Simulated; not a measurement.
# How long does r²SCAN take for Sn2Ge3Te5?

The system is a crystal of composition Sn2Ge3Te5. A run at the r²SCAN level (10 atoms, 12×12×12 k mesh) finished in 8.5 min, on 4 threads of an Arm Neoverse V2. Every run below took under ten minutes.

Cell: 10 atoms, space group I4/mmm, edges of 15.766 Å, angles of 164°, 164° and 22.6°, 29.63 Å³ per atom. Single points with forces and stress, run with an electronic-structure code. Settings: no spin polarisation.

| Method | Basis | k mesh | Gap (eV) | Pressure (GPa) | Largest force (eV/Å) | Wall time | Hardware | Notes |
| --- | --- | --- | --- | --- | --- | --- | --- | --- |
| PBE | PAW, 420 eV | 6×6×6 | 0.18 | 0.1 | 0.009 | 9.6 s | 4 threads, Intel Xeon Platinum 8488C (Sapphire Rapids) |  |
| r²SCAN | PAW, 500 eV | 12×12×12 | 0.09 | −0.9 | 0.072 | 8.5 min | 4 threads, Arm Neoverse V2 | also bands on a path, DOS, Bader charges, populations and fields on a grid |

No ratio is drawn from the two times, since the runs differ in hardware and settings.

The r²SCAN run was launched with `dft run input.yaml --threads 4 --pin off --max-ram 8192MiB --backend cpu --events-out ev --progress --plain --runs-dir out`.

Each time is the wall time of a single run on a shared host, where other jobs can slow it. The times of the program are those of a development build of December 2026. Gaps are read on the k mesh, which can miss the band edges. The results hold for the settings shown, and need not be converged.
